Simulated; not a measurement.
TiW4Ge2 at 2 levels of theory: results, times and hardware

The system is a crystal of composition TiW4Ge2. A run at the r²SCAN level (14 atoms, 4×4×8 k mesh) finished in 4.7 min, on 1 thread of an Intel Xeon 6975P-C (Granite Rapids). Every run below took under five minutes.

Cell: 14 atoms, space group Pnnm, edges of 7.144, 7.561 and 4.440 Å, angles of 90°, 17.13 Å³ per atom. Single points with forces, stress, bands on a path, DOS, populations and fields on a grid, computed with an electronic-structure code. Settings: a 4×4×8 k mesh; no spin polarisation. Each one ran with 1 thread of an Intel Xeon 6975P-C (Granite Rapids).

Method  Basis        Gap (eV)  Pressure (GPa)  Largest force (eV/Å)  Wall time
PBE     PAW, 420 eV  none      0.0             0.010                 2.6 min
r²SCAN  PAW, 500 eV  none      −3.7            0.138                 4.7 min

No cost ratio is given, since the runs differ in settings.

The r²SCAN run was launched with:
    dft run input.yaml --threads 1 --pin off --max-ram 2560MiB --backend cpu --events-out ev --progress --plain --runs-dir out

Times are wall-clock times, each measured once on a shared host, where other jobs can slow it. The times of the program are those of a development build of December 2026. The results hold for the settings shown, and need not be converged.
